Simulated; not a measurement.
BHS: results and run times by method

BHS has 3 atoms, and is taken here as neutral and with spin multiplicity 1. A run at the B2PLYP/def2-QZVPP level (157 basis functions) took 16 s, on 1 thread of an Arm Neoverse V2. Every run below took under a minute.

Neighbour distances: B–S 1.71 Å, S–H 1.37 Å. Single points, computed with an electronic-structure code.

Method    Basis                       Energy (hartree)  Correlation energy (hartree)  Wall time  Hardware                                            Notes
BLYP      def2-QZVPP (157 functions)  −423.56448        –                             17 s       1 thread, Arm Neoverse V2                           unrestricted
PBE       def2-QZVPP (157 functions)  −423.35728        –                             12 s       1 thread, Arm Neoverse V2                           unrestricted
B97M-V    def2-QZVPP (157 functions)  −423.48319        –                             24 s       1 thread, Arm Neoverse V2                           unrestricted
r²SCAN    def2-QZVPP (157 functions)  −423.52458        –                             14 s       1 thread, Arm Neoverse V2                           unrestricted
HF        def2-QZVPP (157 functions)  −422.74287        –                             7.0 s      1 thread, Arm Neoverse V2                           unrestricted
B3LYP     def2-QZVPP (157 functions)  −423.59536        –                             15 s       1 thread, Arm Neoverse V2                           unrestricted
PBE0      def2-QZVPP (157 functions)  −423.39248        –                             11 s       1 thread, Arm Neoverse V2                           unrestricted
ωB97M-V   def2-QZVPP (157 functions)  −423.53975        –                             24 s       1 thread, Arm Neoverse V2                           unrestricted
B2PLYP    def2-QZVPP (157 functions)  −423.42278        –                             16 s       1 thread, Arm Neoverse V2                           6 frozen orbitals; unrestricted
RPA@PBE   6-31G (24 functions)        −422.80908        −0.19409                      1.0 s      1 thread, AMD EPYC 7R13 (Zen 3)                     6 frozen orbitals; unrestricted
CCSD(T)   6-31G (24 functions)        −422.75055        −0.11718                      1.1 s      1 thread, AMD EPYC 7R13 (Zen 3)                     6 frozen orbitals; unrestricted; also forces
CCSDT(Q)  6-31G (24 functions)        −422.75178        −0.12617                      0.82 s     1 thread, AMD EPYC 7R13 (Zen 3)                     6 frozen orbitals
CCSDTQ    6-31G (24 functions)        −422.75183        −0.12622                      9.0 s      1 thread, AMD EPYC 7R13 (Zen 3)                     6 frozen orbitals
full CI   6-31G (24 functions)        −422.75181        –                             14 s       1 × NVIDIA H100 + 2 threads, AMD EPYC 7R13 (Zen 3)  6 frozen orbitals

No ratio to PBE/def2-QZVPP is drawn for the higher levels, because of different hardware or settings or searches for a lower state. ⟨S²⟩ of the unrestricted determinant reaches 0.50, against 0.00 for a pure spin state. The T1 diagnostic reaches 0.095, so coupled cluster is less dependable here than usual.

The B2PLYP/def2-QZVPP run was launched with:
    dft run in.yaml --threads 1 --pin off --events-out ev --progress --plain --max-ram 2393MiB

Times are wall-clock times, each measured once on a host shared with other jobs, which makes it rough. Other jobs may have used the GPU too. The times of the program are those of a development build of December 2026. Unless noted, its times include a search for a lower state from other starts. The results hold for the settings shown, and need not be converged.
